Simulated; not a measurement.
# C2H4Si2: results and run times by method

C2H4Si2 has 8 atoms, and is taken here as neutral and with spin multiplicity 1. A run at the CCSD(T)/def2-TZVPP level (202 basis functions) finished in 53 s, on 2 threads of an Arm Neoverse V2.

Neighbour distances: Si–Si 2.18 Å, Si–C 1.69 to 1.82 Å, Si–H 1.49 Å, C–H 1.08 Å. Single points, run with an electronic-structure code. Settings: def2-TZVPP (202 functions). Each one ran with 2 threads of an Arm Neoverse V2.
- PBE-D4: 2.5 s; energy −657.12019 hartree
- r²SCAN-D4: 5.0 s; energy −657.41312 hartree
- B3LYP-D4: 2.9 s; energy −657.56358 hartree
- PBE0-D4: 3.4 s; energy −657.17563 hartree, HOMO–LUMO gap 3.84 eV
- ωB97M-V: 9.5 s; energy −657.43011 hartree
- CCSD(T) (12 frozen orbitals): 53 s; energy −656.43764 hartree, correlation energy −0.61807 hartree

With matching settings and hardware, r²SCAN-D4 took about 2.0 times as long as PBE-D4, ωB97M-V about 3.9 times and CCSD(T) about 21 times.

The CCSD(T) run was launched with `dft run in.yaml --threads 2 --pin off --events-out ev --progress --plain --max-ram 4352MiB`.

Times are wall-clock times, each measured once on a host shared with other jobs, which makes it rough. The times of the program are those of a development build of December 2026. Unless noted, its times include a search for a lower state from other starts. Results belong to these settings; their convergence is not shown here.
